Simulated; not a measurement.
# Si2F2 at 5 levels of theory: results, times and hardware

The system is a slab of composition Si2F2. A run at the HSE06 level (4 atoms, 6×6×1 k mesh) finished in 4.4 min, on 4 threads of an Intel Xeon at 2.5 GHz (Skylake/Cascade Lake). Every run below took under five minutes.

Cell: 4 atoms, edges of 3.928, 3.928 and 31.251 Å, angles of 90°, 90° and 120°. Single points with forces, stress and bands on a path, computed with an electronic-structure code. Settings: no spin polarisation. Hardware for each run: 4 threads of an Intel Xeon at 2.5 GHz (Skylake/Cascade Lake).

| Method | Basis | k mesh | Gap (eV) | Largest force (eV/Å) | Wall time | Notes |
| --- | --- | --- | --- | --- | --- | --- |
| PBE | PAW, 420 eV | 12×12×1 | 0.60 | 0.560 | 8.4 s |  |
| r²SCAN | PAW, 500 eV | 12×12×1 | 0.83 | 0.015 | 17 s |  |
| HSE06 | PAW, 420 eV | 6×6×1 | 1.50 | 0.088 | 4.4 min | also fields on a grid |
| PBE0 | PAW, 420 eV | 6×6×1 | 2.20 | 0.090 | 4.5 min |  |

No ratio to PBE is drawn for r²SCAN, HSE06 or PBE0, since the runs differ in settings.

Another structure of this composition, at the start: 4 atoms, edges of 3.967, 3.967 and 31.251 Å, angles of 90°, 90° and 120°. Relaxations of the atoms and part of the cell, run with an electronic-structure code. Settings: a 6×6×1 k mesh; no spin polarisation. Each run used 4 threads of an Intel Xeon at 2.5 GHz (Skylake/Cascade Lake).

| Method | Basis | Gap (eV) | Wall time | Notes |
| --- | --- | --- | --- | --- |
| PBEsol | PAW, 420 eV | 0.55 | 13 s | also fields on a grid |
| r²SCAN | PAW, 500 eV | 0.82 | 28 s |  |

No cost ratio is given, since the runs differ in settings.

The HSE06 run was launched with `dft run input.yaml --threads 4 --pin off --max-ram 5529MiB --backend cpu --events-out ev --progress --plain --runs-dir out`.

Times are wall-clock times, each measured once on a shared host, where other jobs can slow it. The times of the program are those of a development build of December 2026. Gaps lie between the cell's highest filled and lowest empty level on the k mesh. Results belong to these settings; their convergence is not shown here.
